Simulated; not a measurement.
# How long does CCSD(T) take for C2H7FSi?

C2H7FSi (SMILES C[SiH2]CF) has 11 atoms, and is taken here as neutral and with spin multiplicity 1. A run at the CCSD(T)/def2-TZVPP level (233 basis functions) took 8.8 min, on 2 threads of an Arm Neoverse V1. Every run below took under ten minutes.

Neighbour distances: Si–C 1.87 to 1.90 Å, C–F 1.39 Å, Si–H 1.49 Å, C–H 1.09 to 1.10 Å. Single points, computed with an electronic-structure code. Hardware for each run: 2 threads of an Arm Neoverse V1.

| Method | Basis | Energy (hartree) | Correlation energy (hartree) | HOMO–LUMO gap (eV) | Dipole (D) | Wall time | Notes |
| --- | --- | --- | --- | --- | --- | --- | --- |
| LDA | def2-TZVPP (233 functions) | −467.26299 | – | 6.74 | – | 1.8 s |  |
| revPBE-D4 | def2-TZVPP (233 functions) | −469.74090 | – | 6.88 | – | 2.7 s |  |
| B97M-V | def2-TZVPP (233 functions) | −469.73134 | – | 7.48 | – | 13 s |  |
| r²SCAN-D4 | def2-TZVPP (233 functions) | −469.72209 | – | 7.65 | 1.39 | 7.0 s | also forces |
| HSE06-D4 | def2-TZVPP (233 functions) | −469.51065 | – | 8.42 | – | 4.8 s |  |
| PBE0-D4 | def2-TZVPP (233 functions) | −469.52707 | – | 9.19 | – | 3.8 s |  |
| ωB97X-V | def2-TZVPP (233 functions) | −469.74008 | – | 13.52 | – | 12 s |  |
| PBE-QIDH | def2-TZVPP (233 functions) | −469.41427 | – | – | – | 7.5 s | 8 frozen orbitals |
| MP2 | def2-QZVPP (451 functions) | −469.06818 | −0.78488 | – | – | 37 s | 8 frozen orbitals |
| RPA@PBE | def2-TZVPP (233 functions) | −469.44499 | −1.22802 | – | – | 7.5 s | 8 frozen orbitals |
| CCSD(T) | def2-TZVPP (233 functions) | −469.06599 | −0.80004 | – | – | 8.8 min | 8 frozen orbitals |

At the same numerical settings on the same kind of machine, PBE-QIDH/def2-TZVPP took about 4.3 times as long as LDA/def2-TZVPP, RPA@PBE/def2-TZVPP about 4.3 times and CCSD(T)/def2-TZVPP about 300 times. No ratio to LDA/def2-TZVPP is drawn for r²SCAN-D4/def2-TZVPP or MP2/def2-QZVPP, since the runs differ in settings.

The CCSD(T)/def2-TZVPP run was launched with `dft run in.yaml --threads 2 --pin off --events-out ev --progress --plain --max-ram 4352MiB`.

Times are wall-clock times, each measured once on a host shared with other jobs, which makes it rough. The times of the program are those of a development build of December 2026. Unless noted, its times include a search for a lower state from other starts. Results belong to these settings; their convergence is not shown here.
